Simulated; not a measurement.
# What PBE and RPA@PBE cost for K4Br4

K4Br4 has 8 atoms, and is taken here as neutral and with spin multiplicity 1. A run at the RPA@PBE/def2-SVP level (224 basis functions) took 17 s, on 4 threads of an Arm Neoverse V2, building on an earlier run. Every run below took under a minute.

Neighbour distances: K–Br 3.15 Å, K–K 4.28 Å. Single points, computed with an electronic-structure code. Each run used 4 threads of an Arm Neoverse V2.
- PBE-D4 (def2-SVP, 224 functions; no search from other starts; started from an earlier run): 7.0 s; energy −12692.86722 hartree, HOMO–LUMO gap 4.29 eV
- r²SCAN+rVV10 (def2-mTZVPP, 216 functions): 20 s; energy −12696.28339 hartree
- HF (STO-3G, 124 functions; no search from other starts): 1.5 s; energy −12551.64027 hartree, HOMO–LUMO gap 11.66 eV
- PBE0-D4 (def2-SVP, 224 functions; no search from other starts; started from an earlier run): 12 s; energy −12693.43746 hartree, HOMO–LUMO gap 6.06 eV
- MP2 (def2-SVP, 224 functions; 56 frozen orbitals; no search from other starts; started from an earlier run): 9.5 s; energy −12686.43236 hartree, correlation energy −1.15036 hartree
- RPA@PBE (def2-SVP, 224 functions; 56 frozen orbitals; no search from other starts; started from an earlier run): 17 s; energy −12686.88233 hartree, correlation energy −1.64742 hartree

No ratio to PBE-D4/def2-SVP is drawn for the higher levels, because of different settings or a start from an earlier run.

The RPA@PBE/def2-SVP run was launched with `dft run in.yaml --threads 4 --pin off --events-out ev --progress --plain --max-ram 4787MiB`.

Times are wall-clock times, each measured once on a shared host, where other jobs can slow it. The program was a development build of December 2026, and later builds may differ in speed. Unless noted, its times include a search for a lower state from other starts. The results hold for the settings shown, and need not be converged.
